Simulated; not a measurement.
# The cost of calculations on CHBr3

CHBr3 (SMILES Br[CH-][Br+]Br) has 5 atoms, and is taken here as neutral and with spin multiplicity 1. A run at the CCSD(T)/def2-SVP level (115 basis functions) took 17 s, on 2 threads of an Intel Xeon Platinum 8488C (Sapphire Rapids).

Neighbour distances: Br–Br 2.69 Å, C–Br 1.80 to 1.86 Å, C–H 1.10 Å. Single points, computed with an electronic-structure code. Each run used 2 threads of an Intel Xeon Platinum 8488C (Sapphire Rapids).
- PBE0 (def2-TZVPD, 217 functions; also forces): 8.4 s; energy −7760.16266 hartree, HOMO–LUMO gap 3.07 eV, dipole 5.19 D
- MP2 (def2-TZVPP, 189 functions; 28 frozen orbitals): 11 s; energy −7756.60919 hartree, correlation energy −1.03120 hartree
- CCSD(T) (def2-SVP, 115 functions; 28 frozen orbitals): 17 s; energy −7755.47942 hartree, correlation energy −0.90046 hartree

No ratio to PBE0/def2-TZVPD is drawn for MP2/def2-TZVPP or CCSD(T)/def2-SVP, since the runs differ in settings.

Another geometry was used too. Neighbour distances: Br–Br 2.70 Å, C–Br 1.79 to 1.86 Å, C–H 1.08 Å. Single point, computed with an electronic-structure code. Settings: def2-SVP (115 functions); no search from other starts. r²SCAN-D4 took 2.5 s on 2 threads of an Intel Xeon Platinum 8488C (Sapphire Rapids). Result: energy −7760.08037 hartree.

The CCSD(T)/def2-SVP run was launched with `dft run input.yaml --threads 2 --pin off --max-ram 4350MiB --events-out events.jsonl --progress --plain --runs-dir runs`.

Times are wall-clock times, each measured once on a shared host, where other jobs can slow it. The program was a development build of December 2026, and later builds may differ in speed. Unless noted, its times include a search for a lower state from other starts. The results hold for the settings shown, and need not be converged.
